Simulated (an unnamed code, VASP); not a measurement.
# What PBE and r²SCAN cost for CuGa

The system is a crystal of composition CuGa. A relaxation of cell and atoms at the r²SCAN level (2 atoms, 6×6×6 k mesh) needed 2.8 min in VASP, with 1 MPI rank on an Intel Xeon Platinum 8488C (Sapphire Rapids).

Starting cell: 2 atoms, space group Pm-3m, edges of 2.946 Å, angles of 90°, 12.79 Å³ per atom. Relaxation of cell and atoms, run with VASP 6.6.1. Settings: plane waves to 660 eV with PAW (Cu, Ga_d); a 6×6×6 k mesh; no spin polarisation. r²SCAN took 2.8 min with 1 MPI rank on an Intel Xeon Platinum 8488C (Sapphire Rapids). Result: relaxed volume 13.61 Å³/atom, no gap.

The time of r²SCAN includes a first relaxation with PBE, which took 29 s. A busy host probably lengthened the run of r²SCAN.

Starting cell: 2 atoms, space group Pm-3m, edges of 3.051 Å, angles of 90°, 14.20 Å³ per atom. Relaxation of cell and atoms, run with the unnamed code. Further output: fields on a grid. Settings: plane waves to 420 eV with PAW; an 18×18×18 k mesh; no spin polarisation; PBE. Result: relaxed volume 14.29 Å³/atom, no gap.

A busy host probably lengthened the run of PBE.

Each step of the r²SCAN run was launched with `mpirun -np 1 vasp_std > vasp.out`.

Each time is the wall time of a single run on a host shared with other jobs, which makes it rough. Results belong to these settings; their convergence is not shown here.
